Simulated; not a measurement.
# BSnPH4 at 2 levels of theory: results, times and hardware

BSnPH4 has 7 atoms, and is taken here as neutral and with spin multiplicity 1. A run at the CCSD(T)/def2-TZVP level (142 basis functions) finished in 52 s, on 1 thread of an Arm Neoverse V2. Every run below took under a minute.

Neighbour distances include: Sn–P 2.49 Å, B–Sn 2.60 Å, B–P 2.01 Å, Sn–H 2.00 Å. Single points, computed with an electronic-structure code. Settings: core potential. Each one ran with 1 thread of an Arm Neoverse V2.
- PBE0 (def2-TZVPD, 172 functions; also forces): 9.9 s; energy −582.75626 hartree, HOMO–LUMO gap 3.47 eV, dipole 3.89 D
- CCSD(T) (def2-TZVP, 142 functions; 10 frozen orbitals): 52 s; energy −581.72394 hartree, correlation energy −0.63268 hartree

No cost ratio is given, since the runs differ in settings.

The CCSD(T)/def2-TZVP run was launched with `dft run input.yaml --threads 1 --pin off --max-ram 2610MiB --events-out events.jsonl --progress --plain --runs-dir runs`.

Each time is the wall time of a single run on a host shared with other jobs, which makes it rough. The program was a development build of December 2026, and later builds may differ in speed. Unless noted, its times include a search for a lower state from other starts. The results hold for the settings shown, and need not be converged.
